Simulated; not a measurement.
# Timings for C4H9BFN: r²SCAN, CCSD(T) and more

C4H9BFN (SMILES NB1CCC(F)C1) has 16 atoms, and is taken here as neutral and with spin multiplicity 1. A run at the CCSD(T)/def2-SVP level (143 basis functions) took 35 s, on 4 threads of an Arm Neoverse V1.

Neighbour distances include: C–F 1.38 Å, C–C 1.52 to 1.53 Å, B–N 1.39 Å, B–C 1.59 Å. Single points, computed with an electronic-structure code. Hardware for each run: 4 threads of an Arm Neoverse V1.

| Method | Basis | Energy (hartree) | Correlation energy (hartree) | HOMO–LUMO gap (eV) | Dipole (D) | Wall time | Notes |
| --- | --- | --- | --- | --- | --- | --- | --- |
| PBE0 | def2-SVPD (215 functions) | −336.74714 | – | 8.35 | 3.49 | 6.0 s | also forces |
| MP2 | def2-TZVPP (343 functions) | −336.71352 | −1.23477 | – | – | 9.9 s | 7 frozen orbitals |
| CCSD(T) | def2-SVP (143 functions) | −336.17879 | −1.08434 | – | – | 35 s | 7 frozen orbitals |

No ratio to PBE0/def2-SVPD is drawn for MP2/def2-TZVPP or CCSD(T)/def2-SVP, since the runs differ in settings.

Another geometry was used too. Neighbour distances include: C–F 1.39 Å, C–C 1.53 Å, B–N 1.38 Å, B–C 1.59 Å. Single point, computed with an electronic-structure code. Settings: def2-SVP (143 functions); no search from other starts. r²SCAN-D4 took 2.0 s on 4 threads of an Arm Neoverse V1. Result: energy −336.91028 hartree.

The CCSD(T)/def2-SVP run was launched with `dft run input.yaml --threads 4 --pin off --max-ram 7830MiB --events-out events.jsonl --progress --plain --runs-dir runs`.

Each time is the wall time of a single run on a host shared with other jobs, which makes it rough. The times of the program are those of a development build of December 2026. Unless noted, its times include a search for a lower state from other starts. Results belong to these settings; their convergence is not shown here.
